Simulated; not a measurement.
# What r²SCAN and CCSD(T) cost for SiPF2

SiPF2 (SMILES F[Si](F)=[P-]) has 4 atoms, and is taken here with a charge of −1 and with spin multiplicity 1. A run at the CCSD(T)/def2-SVPD level (94 basis functions) took 4.5 s, on 1 thread of an Intel Xeon 6975P-C (Granite Rapids). Every run below took under ten seconds.

Neighbour distances: Si–P 1.99 Å, Si–F 1.67 Å. Single points, computed with an electronic-structure code. Hardware for each run: 1 thread of an Intel Xeon 6975P-C (Granite Rapids).
- PBE0 (def2-TZVPD, 166 functions; also forces): 3.0 s; energy −830.35045 hartree, HOMO–LUMO gap 3.99 eV
- MP2 (def2-TZVPPD, 176 functions; 12 frozen orbitals): 3.3 s; energy −829.55269 hartree, correlation energy −0.77497 hartree
- CCSD(T) (def2-SVPD, 94 functions; 12 frozen orbitals): 4.5 s; energy −828.96639 hartree, correlation energy −0.65471 hartree

No ratio to PBE0/def2-TZVPD is drawn for MP2/def2-TZVPPD or CCSD(T)/def2-SVPD, since the runs differ in settings.

Another geometry was used too. Neighbour distances: Si–P 2.02 Å, Si–F 1.65 Å. Single point, run with an electronic-structure code. Settings: def2-SVPD (94 functions); no search from other starts. r²SCAN-D4 took 1.0 s on 1 thread of an Intel Xeon 6975P-C (Granite Rapids). Result: energy −830.20206 hartree, HOMO–LUMO gap 3.00 eV.

The highest filled level lies above zero in at least one run, where the extra charge is then held only by the finite basis.

The CCSD(T)/def2-SVPD run was launched with `dft run input.yaml --threads 1 --pin off --max-ram 2610MiB --events-out events.jsonl --progress --plain --runs-dir runs`.

Times are wall-clock times, each measured once on a host shared with other jobs, which makes it rough. The program was a development build of December 2026, and later builds may differ in speed. Unless noted, its times include a search for a lower state from other starts. Results belong to these settings; their convergence is not shown here.
